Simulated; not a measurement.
# What r²SCAN and CCSD(T) cost for SnSiH7S

SnSiH7S (SMILES [SH2+][SiH2][SnH3]) has 10 atoms, and is taken here with a charge of +1 and with spin multiplicity 1. A run at the CCSD(T)/def2-SVP level (97 basis functions) finished in 5.4 s, on 2 threads of an Arm Neoverse V1. Every run below took under ten seconds.

Neighbour distances include: Sn–Si 2.60 Å, Si–S 2.34 Å, Sn–H 1.70 Å, S–H 1.36 Å. Single points, computed with an electronic-structure code. Settings: core potential. Each run used 2 threads of an Arm Neoverse V1.

| Method | Basis | Energy (hartree) | Correlation energy (hartree) | Wall time | Notes |
| --- | --- | --- | --- | --- | --- |
| MP2 | def2-TZVPP (232 functions) | −904.28867 | −0.63776 | 5.1 s | 14 frozen orbitals |
| CCSD(T) | def2-SVP (97 functions) | −903.82465 | −0.42842 | 5.4 s | 14 frozen orbitals |

No ratio is drawn from the two times, since the runs differ in settings.

Another geometry was used too. Neighbour distances include: Sn–Si 2.57 Å, Si–S 2.39 Å, Sn–H 1.64 to 1.66 Å, S–H 1.34 Å. Single point, computed with an electronic-structure code. Settings: def2-SVP (97 functions); no search from other starts; core potential. r²SCAN-D4 took 1.6 s on 2 threads of an Arm Neoverse V1. Result: energy −905.69744 hartree.

The CCSD(T)/def2-SVP run was launched with `dft run input.yaml --threads 2 --pin off --max-ram 4350MiB --events-out events.jsonl --progress --plain --runs-dir runs`.

Each time is the wall time of a single run on a host shared with other jobs, which makes it rough. The times of the program are those of a development build of December 2026. Unless noted, its times include a search for a lower state from other starts. Results belong to these settings; their convergence is not shown here.
